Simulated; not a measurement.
# Zr5Sb3: results and run times by method

The system is a crystal of composition Zr5Sb3. A relaxation of cell and atoms at the r²SCAN level (16 atoms, 6×6×6 k mesh) needed 4.4 min, on 4 threads of an Intel Xeon at 2.7 GHz. Every run below took under five minutes.

Starting cell: 16 atoms, space group P6_3/mcm, edges of 8.502, 8.502 and 5.784 Å, angles of 90°, 90° and 120°, 22.63 Å³ per atom. Relaxations of cell and atoms, run with an electronic-structure code. Settings: a 6×6×6 k mesh; no spin polarisation. Each run used 4 threads of an Intel Xeon at 2.7 GHz.
- LDA (plane waves to 420 eV with PAW): 2.6 min; relaxed volume 21.38 Å³/atom, no gap
- PBE-D3(BJ) (plane waves to 420 eV with PAW): 2.7 min; relaxed volume 21.76 Å³/atom, no gap
- r²SCAN (plane waves to 500 eV with PAW): 4.4 min; relaxed volume 22.55 Å³/atom, no gap

No ratio to PBE-D3(BJ) is drawn for r²SCAN, since the runs differ in settings.

The r²SCAN run was launched with `dft run input.yaml --threads 4 --pin off --max-ram 10240MiB --backend cpu --events-out ev --progress --plain --runs-dir out`.

Each time is the wall time of a single run on a shared host, where other jobs can slow it. The program was a development build of December 2026, and later builds may differ in speed. Results belong to these settings; their convergence is not shown here.
